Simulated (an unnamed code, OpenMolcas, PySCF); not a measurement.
# Timings for C3H6S2: PBE, CCSD(T) and more

C3H6S2 (SMILES C1CSCS1) has 11 atoms, and is taken here as neutral and with spin multiplicity 1. A run at the CCSD(T)/def2-TZVPP level (261 basis functions) took 2.5 min in the unnamed code, on 4 threads of an Arm Neoverse V1.

Neighbour distances: C–S 1.80 to 1.82 Å, C–C 1.51 Å, C–H 1.09 Å. Single points, run with the unnamed code. Hardware for each run: 4 threads of an Arm Neoverse V1.

| Method | Basis | Energy (hartree) | Correlation energy (hartree) | HOMO–LUMO gap (eV) | Dipole (D) | Wall time | Notes |
| --- | --- | --- | --- | --- | --- | --- | --- |
| LDA | def2-TZVPP (261 functions) | −910.54116 | – | 4.17 | – | 1.4 s |  |
| BLYP-D4 | def2-TZVPP (261 functions) | −914.33056 | – | 4.27 | – | 2.2 s |  |
| B97M-V | def2-TZVPP (261 functions) | −914.18147 | – | 4.87 | – | 11 s |  |
| r²SCAN-D4 | def2-TZVPP (261 functions) | −914.25708 | – | 4.73 | 1.26 | 5.5 s | also forces |
| HSE06-D4 | def2-TZVPP (261 functions) | −913.95010 | – | 5.72 | – | 3.9 s |  |
| PBE0-D4 | def2-TZVPP (261 functions) | −913.97260 | – | 6.50 | – | 3.5 s |  |
| r²SCAN0-D4 | def2-TZVPP (261 functions) | −914.23977 | – | 6.79 | – | 6.0 s |  |
| PBE-QIDH | def2-TZVPP (261 functions) | −913.77627 | – | – | – | 6.5 s | 13 frozen orbitals |
| MP2 | def2-QZVPP (491 functions) | −913.17217 | −0.92584 | – | – | 24 s | 13 frozen orbitals |
| RPA@PBE | def2-TZVPP (261 functions) | −913.59294 | −1.43080 | – | – | 5.5 s | 13 frozen orbitals |
| CCSD(T) | def2-TZVPP (261 functions) | −913.17500 | −0.95658 | – | – | 2.5 min | 13 frozen orbitals |

With matching settings and hardware, PBE-QIDH/def2-TZVPP took about 4.7 times as long as LDA/def2-TZVPP, RPA@PBE/def2-TZVPP about 3.9 times and CCSD(T)/def2-TZVPP about 110 times. No ratio to LDA/def2-TZVPP is drawn for r²SCAN-D4/def2-TZVPP or MP2/def2-QZVPP, since the runs differ in settings.

Another geometry was used too. Neighbour distances: C–S 1.81 to 1.83 Å, C–C 1.51 Å, C–H 1.09 Å. Single points, run with PySCF 2.14.0. Settings: def2-SVP (108 functions). Each one ran with 1 thread of an Arm Neoverse V1.

| Method | Energy (hartree) | Correlation energy (hartree) | HOMO–LUMO gap (eV) | Dipole (D) | Notes |
| --- | --- | --- | --- | --- | --- |
| PBE | −913.46404 | – | 4.45 | 1.30 |  |
| r²SCAN | −913.84318 | – | 4.90 | 1.42 |  |
| B3LYP | −913.99895 | – | 6.31 | 1.29 |  |
| CCSD(T) | −912.56817 | −0.76320 | – | – | 13 frozen orbitals |

The geometry is the same as just above. Single points, run with OpenMolcas 26.06. Each one ran with 1 thread of an Arm Neoverse V2.

| Method | Basis | Energy (hartree) | Correlation energy (hartree) | HOMO–LUMO gap (eV) | Dipole (D) | Notes |
| --- | --- | --- | --- | --- | --- | --- |
| Slater | aug-pcseg-1 (177 functions) | −906.45757 | – | 3.87 | 1.45 | RICD fitting |
| MP2 | pcseg-1 (108 functions) | −912.72532 | −0.67633 | – | – | 13 frozen orbitals |

The CCSD(T)/def2-TZVPP run was launched with `dft run in.yaml --threads 4 --pin off --events-out ev --progress --plain --max-ram 10444MiB`.

Each time is the wall time of a single run on a host shared with other jobs, which makes it rough. The times of the unnamed code are those of a development build of December 2026. Unless noted, its times include a search for a lower state from other starts. Results belong to these settings; their convergence is not shown here.
